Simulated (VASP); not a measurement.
Timings for CaGaSi: PBE, r²SCAN and more

The system is a crystal of composition CaGaSi. A run at the r²SCAN level (3 atoms, 6×6×4 k mesh) took 67 s in VASP, with 1 MPI rank on an Intel Xeon Platinum 8559C (Emerald Rapids). Every run below took under five minutes.

Cell: 3 atoms, space group P-6m2, edges of 4.108, 4.108 and 4.408 Å, angles of 90°, 90° and 120°, 21.48 Å³ per atom. Single points with forces and stress, computed with VASP 6.6.1. Settings: no spin polarisation.

Method  Basis                          k mesh    Gap (eV)  Pressure (GPa)  Wall time  Hardware                                                 Notes
LDA     PAW (Ca_sv, Ga_d, Si), 500 eV  12×12×10  none      −3.4            58 s       1 MPI rank, AMD EPYC 7R13 (Zen 3)                        also fields on a grid
PBE     PAW (Ca_sv, Ga_d, Si), 520 eV  8×8×6     none      1.2             65 s       1 MPI rank, Intel Xeon Platinum 8488C (Sapphire Rapids)
r²SCAN  PAW (Ca_sv, Ga_d, Si), 550 eV  6×6×4     none      0.0             67 s       1 MPI rank, Intel Xeon Platinum 8559C (Emerald Rapids)

No ratio to PBE is drawn for r²SCAN, since the runs differ in hardware and settings. The time of r²SCAN includes a first step with PBE, which took 17 s.

Each step of the r²SCAN run was launched with:
    mpirun -np 1 vasp_std > vasp.out

Times are wall-clock times, each measured once on a host shared with other jobs, which makes it rough. The results hold for the settings shown, and need not be converged.
